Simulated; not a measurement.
# WAl47O72 at 2 levels of theory: results, times and hardware

The system is a supercell of composition WAl47O72 with a charge of +1 per cell. A run at the HSE06 level (120 atoms, 1×1×1 shifted k mesh) took 86 s, on one NVIDIA GB300 GPU and 8 threads of an Arm Neoverse V2. Every run below took under five minutes.

Cell: 120 atoms, edges of 9.548, 9.548 and 13.014 Å, angles of 90°, 90° and 120°, 8.56 Å³ per atom. Single point with forces, populations and analysis of states, run with an electronic-structure code. Settings: plane waves to 420 eV with PAW; a 1×1×1 shifted k mesh; spin-polarised; symmetry off. HSE06 took 86 s on one NVIDIA GB300 GPU and 8 threads of an Arm Neoverse V2. Result: gap 2.04 eV, largest force 0.125 eV/Å, net moment 2.00 μB.

Starting cell: 120 atoms, edges of 9.548, 9.548 and 13.014 Å, angles of 90°, 90° and 120°, 8.56 Å³ per atom. Its atoms' positions may differ from those above. Relaxation of the atoms, run with an electronic-structure code. Further output: populations. Settings: plane waves to 420 eV with PAW; a 1×1×1 shifted k mesh; no spin polarisation; symmetry off. PBEsol took 9.4 s on one NVIDIA GB200 GPU and 8 threads of an Arm Neoverse V2. Result: no gap.

The HSE06 run was launched with `dft run in.yaml --threads 8 --pin off --max-ram 118750MiB --runs-dir r --events-out ev --progress --plain --backend cuda --devices 0,`.

Each time is the wall time of a single run on a host shared with other jobs, which makes it rough. Other jobs may have used the GPU too. The program was a development build of December 2026, and later builds may differ in speed. With spin, its times can include a search for a lower state. Gaps lie between the cell's highest filled and lowest empty level on the k mesh. The 1×1×1 mesh is coarse, and a denser one would cost more. The results hold for the settings shown, and need not be converged.
